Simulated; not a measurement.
# How long does PBE0 take for C2H9BTe?

C2H9BTe has 13 atoms, and is taken here as neutral and with spin multiplicity 3, which need not be its ground state. A run at the PBE0-D4/def2-TZVP level (197 basis functions) needed 6.0 s, on 4 threads of an Arm Neoverse V2. Every run below took under ten seconds.

Neighbour distances: C–Te 2.16 Å, B–Te 2.32 Å, C–H 1.10 Å, B–H 1.22 Å. Single points, run with an electronic-structure code. Settings: def2-TZVP (197 functions); unrestricted; no search from other starts; core potential. Each one ran with 4 threads of an Arm Neoverse V2.
- PBE-D4 (started from an earlier run): 3.1 s; energy −374.19474 hartree
- r²SCAN-D4 (started from an earlier run): 7.0 s; energy −374.39369 hartree
- PBE0-D4: 6.0 s; energy −374.23294 hartree

No ratio to PBE-D4 is drawn for r²SCAN-D4 or PBE0-D4, because of different settings or a start from an earlier run.

The PBE0-D4 run was launched with `dft run in.yaml --threads 4 --pin off --events-out ev --progress --plain --max-ram 3916MiB`.

Each time is the wall time of a single run on a shared host, where other jobs can slow it. The times of the program are those of a development build of December 2026. The results hold for the settings shown, and need not be converged.
